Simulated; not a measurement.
How long does CCSD(T) take for TaSe2?

TaSe2 has 3 atoms, and is taken here as neutral and with spin multiplicity 2. A run at the CCSD(T)/def2-TZVP level (136 basis functions) took 3.3 min, on 4 threads of an Arm Neoverse V1, building on an earlier run. Every run below took under five minutes.

Neighbour distances: Ta–Se 2.46 to 2.47 Å, Se–Se 2.36 Å. Single points, run with an electronic-structure code. Settings: unrestricted; no search from other starts; core potential. Each run used 4 threads of an Arm Neoverse V1.

Method     Basis                      Energy (hartree)  Correlation energy (hartree)  Dipole (D)  Wall time  Notes
PBE-D4     def2-TZVP (136 functions)  −4859.41064       –                             1.87        4.1 s      started from an earlier run; also forces
B97M-V     def2-TZVP (136 functions)  −4859.19999       –                             –           16 s       started from an earlier run
r²SCAN-D4  def2-TZVP (136 functions)  −4860.09617       –                             –           25 s       started from an earlier run
BHLYP-D4   def2-TZVP (136 functions)  −4859.94212       –                             –           10 s       started from an earlier run
PBE0-D4    def2-TZVP (136 functions)  −4859.51095       –                             –           8.5 s      started from an earlier run
ωB97M-V    def2-TZVP (136 functions)  −4859.72340       –                             –           35 s       started from an earlier run
PBE-QIDH   def2-TZVP (136 functions)  −4858.75085       –                             –           12 s       18 frozen orbitals; started from an earlier run
MP2        def2-SVP (96 functions)    −4856.12225       −0.67429                      –           11 s       18 frozen orbitals; also forces
RPA@PBE    def2-TZVP (136 functions)  −4857.20799       −1.22054                      –           6.0 s      18 frozen orbitals; started from an earlier run
CCSD(T)    def2-TZVP (136 functions)  −4856.91637       −0.85307                      –           3.3 min    18 frozen orbitals; started from an earlier run

No ratio to PBE-D4/def2-TZVP is drawn for the higher levels, since the runs differ in settings. ⟨S²⟩ of the unrestricted determinant reaches 1.69, against 0.75 for a pure spin state. The T1 diagnostic reaches 0.046, so coupled cluster is less dependable here than usual.

The CCSD(T)/def2-TZVP run was launched with:
    dft run in.yaml --threads 4 --pin off --events-out ev --progress --plain --max-ram 3916MiB

Each time is the wall time of a single run on a shared host, where other jobs can slow it. The times of the program are those of a development build of December 2026. Results belong to these settings; their convergence is not shown here.
